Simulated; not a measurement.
# The cost of calculations on CH5AsO2Si

CH5AsO2Si (SMILES O[SiH]1CO[AsH]1) has 10 atoms, and is taken here as neutral and with spin multiplicity 1. A run at the CCSD(T)/def2-TZVPP level (253 basis functions) needed 3.4 min, on 4 threads of an Arm Neoverse V2. Every run below took under five minutes.

Neighbour distances include: Si–As 2.38 Å, As–O 1.83 Å, Si–O 1.64 Å, Si–C 1.89 Å. Single points, computed with an electronic-structure code. Each run used 4 threads of an Arm Neoverse V2.

| Method | Basis | Energy (hartree) | Correlation energy (hartree) | HOMO–LUMO gap (eV) | Dipole (D) | Wall time | Notes |
| --- | --- | --- | --- | --- | --- | --- | --- |
| LDA | def2-TZVPP (253 functions) | −2711.16282 | – | 3.97 | – | 1.3 s |  |
| revPBE-D4 | def2-TZVPP (253 functions) | −2716.77773 | – | 4.13 | – | 2.1 s |  |
| B97M-V | def2-TZVPP (253 functions) | −2716.51960 | – | 4.65 | – | 10 s |  |
| r²SCAN-D4 | def2-TZVPP (253 functions) | −2716.92184 | – | 4.55 | 3.03 | 5.0 s | also forces |
| HSE06-D4 | def2-TZVPP (253 functions) | −2716.44328 | – | 5.35 | – | 3.5 s |  |
| PBE0-D4 | def2-TZVPP (253 functions) | −2716.45741 | – | 6.12 | – | 3.2 s |  |
| r²SCANh-D4 | def2-TZVPP (253 functions) | −2716.90237 | – | 5.29 | – | 5.5 s |  |
| PBE-QIDH | def2-TZVPP (253 functions) | −2716.01490 | – | – | – | 6.0 s | 17 frozen orbitals |
| MP2 | def2-QZVPP (480 functions) | −2715.18575 | −1.36916 | – | – | 23 s | 17 frozen orbitals |
| RPA@PBE | def2-TZVPP (253 functions) | −2715.29650 | −1.62179 | – | – | 5.5 s | 17 frozen orbitals |
| CCSD(T) | def2-TZVPP (253 functions) | −2714.84895 | −1.09594 | – | – | 3.4 min | 17 frozen orbitals |

With matching settings and hardware, PBE-QIDH/def2-TZVPP took about 4.6 times as long as LDA/def2-TZVPP, RPA@PBE/def2-TZVPP about 4.2 times and CCSD(T)/def2-TZVPP about 160 times. No ratio to LDA/def2-TZVPP is drawn for r²SCAN-D4/def2-TZVPP or MP2/def2-QZVPP, since the runs differ in settings.

Times are wall-clock times, each measured once on a shared host, where other jobs can slow it. The times of the program are those of a development build of December 2026. Unless noted, its times include a search for a lower state from other starts. The results hold for the settings shown, and need not be converged.
